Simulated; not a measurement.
How long does PBE0 take for C4H4Mg?

C4H4Mg (SMILES C=CC#[C][MgH]) has 9 atoms, and is taken here as neutral and with spin multiplicity 3, which need not be its ground state. A run at the PBE0/def2-TZVPD level (219 basis functions) took 85 s, on 1 thread of an Intel Xeon at 2.5 GHz (Skylake/Cascade Lake). Every run below took under five minutes.

Neighbour distances: Mg–C 2.03 Å, C–C 1.24 to 1.42 Å, Mg–H 1.70 Å, C–H 1.10 to 1.11 Å. Single point, run with an electronic-structure code. Settings: def2-TZVPD (219 functions); unrestricted. PBE0 took 85 s on 1 thread of an Intel Xeon at 2.5 GHz (Skylake/Cascade Lake). Result: energy −354.45619 hartree.

Another geometry was used too. Neighbour distances: Mg–C 2.05 Å, C–C 1.21 to 1.42 Å, Mg–H 1.62 Å, C–H 1.08 to 1.09 Å. Single point, computed with an electronic-structure code. Settings: def2-SVP (94 functions); unrestricted; no search from other starts. r²SCAN-D4 took 12 s on 1 thread of an Intel Xeon at 2.5 GHz (Skylake/Cascade Lake). Result: energy −354.38685 hartree.

The PBE0/def2-TZVPD run was launched with:
    dft run input.yaml --threads 1 --pin off --max-ram 2610MiB --events-out events.jsonl --progress --plain --runs-dir runs

Times are wall-clock times, each measured once on a host shared with other jobs, which makes it rough. The program was a development build of December 2026, and later builds may differ in speed. Unless noted, its times include a search for a lower state from other starts. The results hold for the settings shown, and need not be converged.
